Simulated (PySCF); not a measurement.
BN2H7: results and run times by method

BN2H7 (SMILES N[BH2-][NH3+]) has 10 atoms, and is taken here as neutral and with spin multiplicity 1. An NMR calculation at the B3LYP/pcSseg-2 level (206 basis functions) finished in 12 s in PySCF, on 1 thread of an Arm Neoverse V2.

Neighbour distances: B–N 1.49 to 1.69 Å, N–H 1.01 to 1.02 Å, B–H 1.23 Å. NMR calculations, computed with PySCF 2.14.0 (with in-house routines). Settings: pcSseg-2 (206 functions); density fitting. Each one ran with 1 thread of an Arm Neoverse V2.

Method    Mean H shielding (ppm)  HOMO–LUMO gap (eV)  Wall time
BP86      29.41                   4.35                18 s
PBE       29.34                   4.11                17 s
B3LYP     29.56                   5.66                12 s
PBE0      29.43                   6.23                11 s
mPW1PW91  29.49                   6.24                11 s

On like hardware and at like settings, B3LYP took about 0.73 times as long as PBE. A ratio under one can come from fewer iterations or a quieter host. No ratio to PBE is drawn for PBE0 or mPW1PW91, because of possibly different loads on the hosts.

Each time is the wall time of a single run on a shared host, where other jobs can slow it. The results hold for the settings shown, and need not be converged.
